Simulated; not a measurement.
What PBE and CCSD(T) cost for C2H6FNOSi

C2H6FNOSi (SMILES FC1OCN1[SiH3]) has 12 atoms, and is taken here as neutral and with spin multiplicity 1. A run at the CCSD(T)/def2-TZVPP level (281 basis functions) needed 6.0 min, on 4 threads of an Arm Neoverse V1. Every run below took under ten minutes.

Neighbour distances include: Si–N 1.73 Å, C–F 1.38 Å, C–O 1.39 to 1.43 Å, C–N 1.42 to 1.45 Å. Single points, computed with an electronic-structure code. Hardware for each run: 4 threads of an Arm Neoverse V1.

Method     Basis                       Energy (hartree)  Correlation energy (hartree)  HOMO–LUMO gap (eV)  Dipole (D)  Wall time  Notes
PBE-D4     def2-TZVPP (281 functions)  −598.76299        –                             5.55                1.92        3.2 s      also forces
r²SCAN-D4  def2-TZVPP (281 functions)  −599.06674        –                             6.24                1.99        6.5 s      also forces
B3LYP-D4   def2-TZVPP (281 functions)  −599.28479        –                             7.35                2.07        6.5 s      also forces
PBE0-D4    def2-TZVPP (281 functions)  −598.80135        –                             7.80                –           4.0 s
ωB97X-V    def2-TZVPP (281 functions)  −599.10832        –                             12.19               –           10 s
B2PLYP     def2-TZVPP (281 functions)  −598.91013        –                             –                   –           7.5 s      10 frozen orbitals
MP2        def2-QZVPP (535 functions)  −598.27604        −1.22117                      –                   –           34 s       10 frozen orbitals
CCSD(T)    def2-TZVPP (281 functions)  −598.24740        −1.21557                      –                   –           6.0 min    10 frozen orbitals

With matching settings and hardware, r²SCAN-D4/def2-TZVPP took about 2.0 times as long as PBE-D4/def2-TZVPP, and B3LYP-D4/def2-TZVPP about 2.0 times. No ratio to PBE-D4/def2-TZVPP is drawn for the other higher levels, since the runs differ in settings.

The CCSD(T)/def2-TZVPP run was launched with:
    dft run in.yaml --threads 4 --pin off --events-out ev --progress --plain --max-ram 10444MiB

Each time is the wall time of a single run on a shared host, where other jobs can slow it. The times of the program are those of a development build of December 2026. Unless noted, its times include a search for a lower state from other starts. Results belong to these settings; their convergence is not shown here.
